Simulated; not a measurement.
# CH5O2Si: results and run times by method

CH5O2Si (SMILES C[Si](O)O) has 9 atoms, and is taken here as neutral and with spin multiplicity 4, which need not be its ground state. A run at the BHLYP/6-31G level (50 basis functions) needed 2.3 s, on 4 threads of an Arm Neoverse V2.

Neighbour distances: Si–O 1.65 to 1.66 Å, Si–C 1.87 Å, O–H 0.96 Å, C–H 1.09 Å. Single points, computed with an electronic-structure code. Settings: unrestricted. Each one ran with 4 threads of an Arm Neoverse V2.
- PBE (aug-cc-pVTZ, 303 functions): 20 s; energy −480.58184 hartree
- BHLYP (6-31G, 50 functions): 2.3 s; energy −480.56378 hartree

No ratio is drawn from the two times, since the runs differ in settings.

The BHLYP/6-31G run was launched with `dft run in.yaml --threads 4 --pin off --events-out ev --progress --plain --max-ram 10444MiB`.

Each time is the wall time of a single run on a shared host, where other jobs can slow it. The times of the program are those of a development build of December 2026. Unless noted, its times include a search for a lower state from other starts. Results belong to these settings; their convergence is not shown here.
